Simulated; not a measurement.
# ZnH2O2Cl at 2 levels of theory: results, times and hardware

ZnH2O2Cl has 6 atoms, and is taken here as neutral and with spin multiplicity 2. A geometry optimisation at the B3LYP/def2-SVP level (87 basis functions) took 7.5 min, on 2 threads of an Arm Neoverse V1. Every run below took under ten minutes.

Neighbour distances at the start: Zn–Cl 2.20 Å, Zn–O 1.78 Å, O–H 0.97 to 0.98 Å. No bond of normal length joins ZnHOCl and HO, which come within 2.61 Å. Geometry optimisation, run with an electronic-structure code. Settings: def2-SVP (87 functions); unrestricted. B3LYP took 7.5 min on 2 threads of an Arm Neoverse V1. Result: energy −2390.78326 hartree, dipole 2.80 D.

Neighbour distances at the start: Zn–Cl 2.20 Å, Zn–O 1.78 Å, O–H 0.97 to 0.99 Å. No bond of normal length joins ZnHOCl and HO, which come within 2.59 Å. Geometry optimisation, run with an electronic-structure code. Settings: def2-SVP (87 functions); unrestricted. PBE-D4 took 66 s on 4 threads of an Arm Neoverse V1. Result: energy −2390.11399 hartree, dipole 1.20 D.

The B3LYP run was launched with `dft run input.yaml --threads 2 --pin off --max-ram 3072MiB --backend cpu --events-out ev --progress --plain --runs-dir out`.

Times are wall-clock times, each measured once on a shared host, where other jobs can slow it. The times of the program are those of a development build of December 2026. Unless noted, its times include a search for a lower state from other starts. The results hold for the settings shown, and need not be converged.
